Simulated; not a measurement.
C6H7B: results and run times by method

C6H7B has 14 atoms, and is taken here as neutral and with spin multiplicity 3, which need not be its ground state. A run at the PBE0-D4/def2-TZVP level (259 basis functions) took 30 s, on 4 threads of an Arm Neoverse V1.

Neighbour distances: C–C 1.41 to 1.49 Å, B–C 1.92 to 1.94 Å, C–H 1.09 to 1.10 Å. Single points, computed with an electronic-structure code. Settings: def2-TZVP (259 functions); unrestricted; no search from other starts. Each one ran with 4 threads of an Arm Neoverse V1.

Method     Energy (hartree)  Wall time  Notes
PBE-D4     −257.19640        15 s       started from an earlier run
r²SCAN-D4  −257.38477        31 s       started from an earlier run
PBE0-D4    −257.22803        30 s

No ratio to PBE-D4 is drawn for r²SCAN-D4 or PBE0-D4, because of different settings or a start from an earlier run.

The PBE0-D4 run was launched with:
    dft run in.yaml --threads 4 --pin off --events-out ev --progress --plain --max-ram 4787MiB

Each time is the wall time of a single run on a shared host, where other jobs can slow it. The times of the program are those of a development build of December 2026. Results belong to these settings; their convergence is not shown here.
